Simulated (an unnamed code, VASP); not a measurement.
# What HSE06 cost for Hg5Cd3Se8

The system is a periodic cell of composition Hg5Cd3Se8. A run at the HSE06 level (64 atoms, 1×1×1 k mesh) finished in 85 s in the unnamed code, on one NVIDIA GB300 GPU and 8 threads of an Arm Neoverse V2.

Cell: 64 atoms, space group P1, edges of 12.228 Å, angles of 90°, 28.57 Å³ per atom. Single point with forces, populations and analysis of states, computed with the unnamed code. Settings: plane waves to 420 eV with PAW; a 1×1×1 k mesh; no spin polarisation. HSE06 took 85 s on one NVIDIA GB300 GPU and 8 threads of an Arm Neoverse V2. Result: gap 0.46 eV, largest force 0.129 eV/Å.

The cell is the same as above. Single point with forces and stress, computed with VASP 6.6.1. Settings: plane waves to 500 eV with PAW (Cd, Hg, Se); a 1×1×1 shifted k mesh; no spin polarisation; symmetry off. PBEsol result: gap 0.96 eV, pressure 0.3 GPa, largest force 0.034 eV/Å.

The HSE06 run was launched with `dft run in.yaml --threads 8 --pin off --max-ram 118750MiB --runs-dir r --events-out ev --progress --plain --backend cuda --devices 0,`.

Times are wall-clock times, each measured once on a shared host, where other jobs can slow it. Other jobs may have used the GPU too. The times of the unnamed code are those of a development build of December 2026. Gaps are read on the k mesh, which can miss the band edges. The results hold for the settings shown, and need not be converged.
